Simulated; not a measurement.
# The cost of calculations on C4H10BN

C4H10BN (SMILES NB1CCCC1) has 16 atoms, and is taken here as neutral and with spin multiplicity 1. A run at the CCSD(T)/def2-SVP level (134 basis functions) finished in 18 s, on 4 threads of an Arm Neoverse V1.

Neighbour distances include: C–C 1.53 to 1.54 Å, B–N 1.40 Å, B–C 1.59 Å, N–H 1.01 Å. Single points, run with an electronic-structure code. Hardware for each run: 4 threads of an Arm Neoverse V1.
- MP2 (def2-TZVPP, 326 functions; 6 frozen orbitals): 6.3 s; energy −237.57482 hartree, correlation energy −0.99945 hartree
- CCSD(T) (def2-SVP, 134 functions; 6 frozen orbitals): 18 s; energy −237.22926 hartree, correlation energy −0.91145 hartree

No ratio is drawn from the two times, since the runs differ in settings.

Another geometry was used too. Neighbour distances include: C–C 1.53 to 1.54 Å, B–N 1.38 Å, B–C 1.59 Å, N–H 1.01 Å. Single point, computed with an electronic-structure code. Settings: def2-SVP (134 functions); no search from other starts. r²SCAN-D4 took 1.7 s on 4 threads of an Arm Neoverse V1. Result: energy −237.78509 hartree.

The CCSD(T)/def2-SVP run was launched with `dft run input.yaml --threads 4 --pin off --max-ram 7830MiB --events-out events.jsonl --progress --plain --runs-dir runs`.

Each time is the wall time of a single run on a shared host, where other jobs can slow it. The program was a development build of December 2026, and later builds may differ in speed. Unless noted, its times include a search for a lower state from other starts. The results hold for the settings shown, and need not be converged.
